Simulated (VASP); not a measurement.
# BAs (Pmmm) in VASP: notebook

BAs is run at these levels: PBEsol; tasks: vibrations by perturbation theory, elastic constants.

Program: VASP 6.6.1. These are calculated values, not measurements. Logs are shortened: lines on timing, memory, paths and dates and some standing lists are left out, and cuts for length are marked.

**1. The cell of the first run**

Symmetry: Pmmm, No. 47, orthorhombic system. Conventional cell: a = 2.128 Å, b = 3.174 Å, c = 4.951 Å, α = 90.00°, β = 90.00°, γ = 90.00°. Within 2.8 Å of B (site symmetry mmm) lie 2 B at 2.13 Å and 4 As at 2.69 Å. Within 2.8 Å of As (site symmetry mmm) lie 2 As at 2.13 Å and 4 B at 2.69 Å.

**2. Vibrations by perturbation theory, PBEsol**

Input file INCAR:

```
SYSTEM = BAs
PREC = Accurate ; ENCUT = 520
EDIFF = 1E-8 ; ISMEAR = -1
SIGMA = 0.05 ; LREAL = .FALSE.
LASPH = .TRUE. ; NELM = 80
ALGO = Normal ; ISIF = 2
LWAVE = .FALSE. ; LCHARG = .FALSE.
GGA = PS ; IBRION = 8
NSW = 1
```

Input file KPOINTS:

```
regular mesh
0
G
  9 6 5
  0 0 0
```

Input file POSCAR:

```
BAs
1.0
    2.1275493300      0.0000000000      0.0000000000
    0.0000000000      3.1740629400      0.0000000000
    0.0000000000      0.0000000000      4.9509801800
B As
1 1
Direct
    0.0000000000      0.5000000000      0.0000000000
    0.5000000000      0.5000000000      0.5000000000
```

Potentials or basis: VASP PAW PBE potentials, release 64 (B, As).

Launch:

```sh
> cat potpaw_PBE.64/B/POTCAR potpaw_PBE.64/As/POTCAR > POTCAR
> mpirun -np 1 vasp_std > vasp.out
```

OUTCAR:

```text
SYSTEM = BAs
   PREC = Accurate
   ENCUT = 520
   EDIFF = 1E-8
   ISMEAR = -1
   LREAL = .FALSE.
   LASPH = .TRUE.
   NELM = 80
   ISIF = 2
   GGA = PS
   IBRION = 8
   NSW = 1

 ion  position               nearest neighbor table
   1  0.000  0.500  0.000-
   2  0.500  0.500  0.500-

  LATTYP: Found a simple orthorhombic cell.
 ALAT       =     2.1275493300
 B/A-ratio  =     1.4918868838
 C/A-ratio  =     2.3270812621

  Lattice vectors:

 A1 = (   2.1275493300,   0.0000000000,   0.0000000000)
 A2 = (   0.0000000000,   3.1740629400,   0.0000000000)
 A3 = (   0.0000000000,   0.0000000000,   4.9509801800)

Analysis of symmetry for initial positions (statically):
=====================================================================
 Subroutine PRICEL returns:
 Original cell was already a primitive cell.

 Routine SETGRP: Setting up the symmetry group for a
 simple orthorhombic supercell.

 Subroutine GETGRP returns: Found  8 space group operations
 (whereof  8 operations were pure point group operations)
 out of a pool of  8 trial point group operations.

The static configuration has the point symmetry D_2h.

Analysis of symmetry for dynamics (positions and initial velocities):
=====================================================================
 Subroutine PRICEL returns:
 Original cell was already a primitive cell.

 Routine SETGRP: Setting up the symmetry group for a
 simple orthorhombic supercell.

 Subroutine GETGRP returns: Found  8 space group operations
 (whereof  8 operations were pure point group operations)
 out of a pool of  8 trial point group operations.

The dynamic configuration has the point symmetry D_2h.

 Subroutine INISYM returns: Found  8 space group operations
 (whereof  8 operations are pure point group operations),
 and found     1 'primitive' translations

----------------------------------------------------------------------------------------

                                     Primitive cell

  volume of cell :      33.4338

  direct lattice vectors                    reciprocal lattice vectors
     2.127549330  0.000000000  0.000000000     0.470024354  0.000000000  0.000000000
     0.000000000  3.174062940  0.000000000     0.000000000  0.315053614  0.000000000
     0.000000000  0.000000000  4.950980180     0.000000000  0.000000000  0.201980207

  length of vectors
     2.127549330  3.174062940  4.950980180     0.470024354  0.315053614  0.201980207

  position of ions in fractional coordinates (direct lattice)
     0.000000000  0.500000000  0.000000000
     0.500000000  0.500000000  0.500000000

  ion indices of the primitive-cell ions
   primitive index   ion index
                 1           1
                 2           2

----------------------------------------------------------------------------------------

 KPOINTS: regular mesh

Automatic generation of k-mesh.
 Grid dimensions read from file:
 generate k-points for:    9    6    5

 Generating k-lattice:

  Cartesian coordinates                     Fractional coordinates (reciprocal lattice)
     0.052224928  0.000000000  0.000000000     0.111111111  0.000000000  0.000000000
     0.000000000  0.052508936  0.000000000     0.000000000  0.166666667  0.000000000
     0.000000000  0.000000000  0.040396041     0.000000000  0.000000000  0.200000000

  Length of vectors
     0.052224928  0.052508936  0.040396041

  Shift w.r.t. Gamma in fractional coordinates (k-lattice)
     0.000000000  0.000000000  0.000000000

 Subroutine IBZKPT returns following result:
 ===========================================

 Found     60 irreducible k-points:

 Following reciprocal coordinates:
            Coordinates               Weight
  0.000000  0.000000  0.000000      1.000000
  0.111111  0.000000  0.000000      2.000000
  0.222222  0.000000  0.000000      2.000000
  0.333333  0.000000  0.000000      2.000000
  0.444444  0.000000  0.000000      2.000000
  0.000000  0.166667  0.000000      2.000000
[... 16 lines left out ...]
  0.222222  0.000000  0.200000      4.000000
  0.333333  0.000000  0.200000      4.000000
 [... further k-points ...]
   k-points           NKPTS =     60   k-points in BZ     NKDIM =     60   number of bands    NBANDS=      8
   number of dos      NEDOS =    301   number of ions     NIONS =      2
   total plane-waves  NPLWV =  15360
   dimension x,y,z NGX =    16 NGY =   24 NGZ =   40
   dimension x,y,z NGXF=    32 NGYF=   48 NGZF=   80
   ions per type =               1   1
   NGX,Y,Z   is equivalent  to a cutoff of  12.50, 12.57, 13.43 a.u.
   NGXF,Y,Z  is equivalent  to a cutoff of  25.00, 25.14, 26.86 a.u.
 SYSTEM =  BAs
   PREC   = accura    normal or accurate (medium, high low for compatibility)
   ISTART =      0    job   : 0-new  1-cont  2-samecut
   ICHARG =      2    charge: 1-file 2-atom 10-const
   ISPIN  =      1    spin polarized calculation?
   LNONCOLLINEAR =      F non collinear calculations
   LSORBIT =      F    spin-orbit coupling
   LASPH  =      T    aspherical Exc in radial PAW
   ENCUT  =  520.0 eV  38.22 Ry    6.18 a.u.   3.96  5.90  9.21*2*pi/ulx,y,z
   NELM   =     80;   NELMIN=  2; NELMDL= -5     # of ELM steps
   EDIFF  = 0.1E-07   stopping-criterion for ELM
   LREAL  =      F    real-space projection
   EDIFFG = 0.1E-06   stopping-criterion for IOM
   NSW    =      1    number of steps for IOM
   IBRION =      8    ionic relax: 0-MD 1-quasi-New 2-CG
   NFREE  =      0    steps in history (QN), initial steepest desc. (CG)
   ISIF   =      2    stress and relaxation
   ISYM   =      2    0-nonsym 1-usesym 2-fastsym
   POTIM  = 0.5000    time-step for ionic-motion
   TEBEG  =    0.0;   TEEND  =   0.0 temperature during run
   PSTRESS=    0.0 pullay stress
   NELECT =       8.0000    total number of electrons
   NUPDOWN=      -1.0000    fix difference up-down
   EMIN   =  10.00;   EMAX   =-10.00  energy-range for DOS
   EFERMI =   0.00;   METHOD = LEGACY
   ISMEAR =    -1;   SIGMA  =   0.05  broadening in eV -4-tet -1-fermi 0-gaus
   EFERMI_NEDOS =   21; number of points for ismear=-14 and -15
   IALGO  =     38    algorithm
   IMIX   =      4    mixing-type and parameters
     AMIX     =   0.40;   BMIX     =  1.00
     AMIX_MAG =   1.60;   BMIX_MAG =  1.00
  volume/ion in A,a.u.               =      16.72       112.81
  Fermi-wavevector in a.u.,A,eV,Ry     =   1.016349  1.920620 14.054336  1.032965
  Thomas-Fermi vector in A             =   2.149687
   LORBIT       =      0    0 simple, 1 ext, 2 COOP (PROOUT), +10 PAW based schemes
   GGA     = PS    functional components
   LHFCALC =     F    Hartree Fock is set to
   AEXX    =    0.0000 exact exchange contribution
   IVDW    =     0    specifies the selected vdW correction
   LEPSILON=     F    determine dielectric tensor
   LRPA    =     F    only Hartree local field effects (RPA)
 non-spin polarized calculation
  energy-cutoff  :      520.00
  volume of cell :       33.43
 maximum number of plane-waves:       919
 NGX is ok and might be reduce to    16
   NGX =  7   NGY = 11   NGZ = 19

--------------------------------------- Ionic step        1  -------------------------------------------

 number of electron       8.0000000 magnetization

 Free energy of the ion-electron system (eV)
  ---------------------------------------------------
  ext. energy  EPLUGINS =         0.00000000
  ---------------------------------------------------
  free energy    TOTEN  =        -7.84800846 eV

  energy without entropy =       -7.83865882  energy(sigma->0) =       -7.84333364

 E-fermi :   4.1574     XC(G=0): -10.0535

 val. band max:        4.1509663240   @ k =   0.2222   0.3333   0.4000
 cond. band min:       4.1647234404   @ k =   0.1111   0.0000   0.4000
 fundamental gap:      0.0137571164
 Fermi energy:         4.1573891309

 k-point     1 :       0.0000    0.0000    0.0000
  band No.  band energies     occupation
      1     -11.3578      2.00000
      2      -3.4812      2.00000
      3      -2.3747      2.00000
      4       3.3627      2.00000
      5       6.9238      0.00000
      6       9.3174      0.00000
      7       9.7395      0.00000
      8      15.4618      0.00000
[... 243 lines left out ...]
 k-point    24 :       0.3333    0.0000    0.2000
  band No.  band energies     occupation
      1      -7.6914      2.00000
      2      -1.6342      2.00000
      3       2.6704      2.00000
      4       3.4613      2.00000
      5       7.0809      0.00000
      6       7.1011      0.00000
      7       9.1912      0.00000
      8       9.6425      0.00000

 [... further k-points ...]

------------------------ aborting loop because EDIFF is reached ----------------------------------------

  FORCE on cell =-STRESS in cart. coord.  units (eV):
  Direction    XX          YY          ZZ          XY          YZ          ZX
  --------------------------------------------------------------------------------------
  -------------------------------------------------------------------------------------
  Total        5.4790069     -1.9839757     -1.6984382      0.0000000      0.0000000      0.0000000
  in kB      262.5584938    -95.0737360    -81.3905485      0.0000000      0.0000000      0.0000000
  external PRESSURE =      28.6980698 kB  Pullay stress =       0.0000000 kB

 VOLUME and BASIS-vectors are now :
 -----------------------------------------------------------------------------
  energy-cutoff  :      520.00
  volume of cell :       33.43
      direct lattice vectors                 reciprocal lattice vectors
     2.127549330  0.000000000  0.000000000     0.470024354  0.000000000  0.000000000
     0.000000000  3.174062940  0.000000000     0.000000000  0.315053614  0.000000000
     0.000000000  0.000000000  4.950980180     0.000000000  0.000000000  0.201980207

 POSITION                                       TOTAL-FORCE (eV/Angst)
 -----------------------------------------------------------------------------------
      0.00000      1.58703      0.00000         0.000000      0.000000      0.000000
      1.06377      1.58703      2.47549         0.000000      0.000000      0.000000
 -----------------------------------------------------------------------------------
    total drift:                                0.000000      0.000000      0.000000

  FREE ENERGIE OF THE ION-ELECTRON SYSTEM (eV)
  ---------------------------------------------------
  free  energy   TOTEN  =        -7.8480084583 eV

  energy  without entropy=       -7.8386588197  energy(sigma->0) =       -7.84333364

[... ionic steps 2 to 3 ...]

--------------------------------------- Ionic step        4  -------------------------------------------

------------------------ aborting loop because EDIFF is reached ----------------------------------------

--------------------------------------- Ionic step        5  -------------------------------------------
[... 13 lines left out ...]
------------------------ aborting loop because EDIFF is reached ----------------------------------------

--------------------------------------- Ionic step        9  -------------------------------------------

 Free energy of the ion-electron system (eV)
  ---------------------------------------------------
  ---------------------------------------------------
  free energy    TOTEN  =        -0.06583343 eV

  energy without entropy =       -0.06583339

------------------------ aborting loop because EDIFF is reached ----------------------------------------

 INTERNAL STRAIN TENSOR  FOR ION    2  DIRECTION 3   (eV/Angst):
 -----------------------------------------------------------------------------
    -0.00073  0.00000  0.00000
     0.00000  0.01308  0.00000
     0.00000  0.00000 -0.04351

 INTERNAL STRAIN TENSOR FOR ION    2 for displacements in x,y,z  (eV/Angst):
          X           Y           Z          XY          YZ          ZX
  --------------------------------------------------------------------------------
  x     0.00000     0.00000     0.00000     0.00000     0.00000     0.00000
  y     0.00000     0.00000     0.00000     0.00000     0.00000     0.00000
  z     0.00000     0.00000     0.00000     0.00000     0.00000     0.00000

 SECOND DERIVATIVES (NOT SYMMETRIZED)
 ------------------------------------
               1X          1Y          1Z          2X          2Y          2Z
  1X     2.197087    0.000000    0.000000   -2.197087    0.000000    0.000000
  1Y     0.000000   -0.503343    0.000000    0.000000    0.503343    0.000000
  1Z     0.000000    0.000000    1.736133    0.000000    0.000000   -1.736133
  2X    -2.194885    0.000000    0.000000    2.194885    0.000000    0.000000
  2Y     0.000000    0.503090    0.000000    0.000000   -0.503090    0.000000
  2Z     0.000000    0.000000   -1.739009    0.000000    0.000000    1.739009

 Eigenvectors and eigenvalues of the dynamical matrix
 ----------------------------------------------------

   1 f  =    3.608324 THz    22.671765 2PiTHz  120.360717 cm-1    14.922820 meV
             X         Y         Z           dx          dy          dz
      0.000000  1.587031  0.000000     0.000000   -0.934855   -0.000000
      1.063775  1.587031  2.475490     0.000000    0.355029   -0.000000
[... 21 lines left out ...]
   6 f/i=    7.538472 THz    47.365616 2PiTHz  251.456358 cm-1    31.176601 meV
             X         Y         Z           dx          dy          dz
      0.000000  1.587031  0.000000    -0.934885    0.000000    0.000000
      1.063775  1.587031  2.475490     0.354951    0.000000    0.000000

--------------------------------------------------------------------------------------------------------

 ELASTIC MODULI CONTR FROM IONIC RELAXATION (kBar)
 Direction    XX          YY          ZZ          XY          YZ          ZX
 --------------------------------------------------------------------------------
 XX           0.0000      0.0000      0.0000      0.0000      0.0000      0.0000
 YY           0.0000      0.0000      0.0000      0.0000      0.0000      0.0000
 ZZ           0.0000      0.0000      0.0000      0.0000      0.0000      0.0000
 XY           0.0000      0.0000      0.0000      0.0000      0.0000      0.0000
 YZ           0.0000      0.0000      0.0000      0.0000      0.0000      0.0000
 ZX           0.0000      0.0000      0.0000      0.0000      0.0000      0.0000
 --------------------------------------------------------------------------------
```

Run time: 2 min. Hardware: 1 thread of Intel Xeon Platinum 8175M at 2.50GHz (Skylake/Cascade Lake), shared host; peak memory 0.18 GiB.

Results:

```
Highest phonon frequency at Γ, LO-TO splitting left out : 120 cm⁻¹
Most unstable mode                                      : 251i cm⁻¹
```

Phonon frequencies in cm⁻¹ (negative: imaginary):
```csv
q point,frequencies
"(0.000, 0.000, 0.000)",-251 -224 0 0 0 120
```

Caveat: the cell wasn't relaxed at this level first, which shifts response properties; some modes are imaginary; the PAW data sets were made with another functional, which shifts forces and pressure a little; this functional lacks dispersion, which binds the layers, so the pressure and a relaxed spacing across them are unreliable.

**3. Elastic constants, PBEsol**

Input file INCAR:

```
SYSTEM = BAs
PREC = Accurate
ENCUT = 600
EDIFF = 1E-8
ISMEAR = -1
SIGMA = 0.05
LREAL = .False.
LASPH = .True.
NELM = 60
ALGO = Normal
ISIF = 3
LWAVE = .False.
LCHARG = .False.
GGA = PS
IBRION = 6
NFREE = 2
POTIM = 0.015
NSW = 1
```

Input file KPOINTS:

```
regular mesh
0
Gamma
  9 6 5
  0 0 0
```

POSCAR is that of step 2.

Potentials or basis: VASP PAW PBE potentials, release 64 (B, As).

Launch:

```sh
> cat potpaw_PBE.64/B/POTCAR potpaw_PBE.64/As/POTCAR > POTCAR
> mpirun -np 1 vasp_std > vasp.out
```

It took 4.5 min on 1 thread of Intel Xeon Platinum 8175M at 2.50GHz (Skylake/Cascade Lake), shared host; peak memory 0.2 GiB.

Results (log left out):

```yaml
Voigt_bulk_modulus: 79 GPa
Highest_phonon_frequency_at_Γ_LO-TO_splitting_left_out: 120 cm⁻¹
Most_unstable_mode: 251i cm⁻¹
```

Phonon frequencies in cm⁻¹ (negative: imaginary):
| q point | frequencies |
| --- | --- |
| (0.000, 0.000, 0.000) | -251 -224 0 0 0 120 |

Elastic tensor in Voigt notation (GPa, in the Cartesian axes of the cell as first typed):
```
314 107 134   0   0   0
107 -84 -17   0   0   0
134 -17  31   0   0   0
  0   0   0  13   0   0
  0   0   0   0 -43   0
  0   0   0   0   0  17
```

Clamped-ion elastic tensor (GPa):
```
314 107 134   0   0   0
107 -84 -17   0   0   0
134 -17  31   0   0   0
  0   0   0  13   0   0
  0   0   0   0 -43   0
  0   0   0   0   0  17
```

On the elastic constants: the pressures along x, y and z are 26.2, −9.5 and −8.1 GPa, from the first "in kB" line of OUTCAR. That line isn't among those quoted here. VASP's IBRION = 6 tables leave the pressure out of the nine constants of the upper-left block (C11, C12, …, C33). This is a convention, and it matters only for a stressed cell: the moduli and the test of stability need the slopes of stress against strain, which include it. So each of those nine had the mean of the pressures along its two axes added, and the others, such as C44, are unchanged. For a stress that isn't hydrostatic this is approximate, and the constants may still be off by about 36 GPa. That makes C11 314 GPa in place of 287, and the Voigt bulk modulus 79 GPa in place of 76.

Caveat: the cell is under stress, which shifts elastic constants; some modes are imaginary; the elastic tensor has a negative eigenvalue, so either the cell is unstable as it stands or the mesh is too thin; the PAW data sets were made with another functional, which shifts forces and pressure a little; this functional lacks dispersion, which binds the layers, so the pressure and a relaxed spacing across them are unreliable.
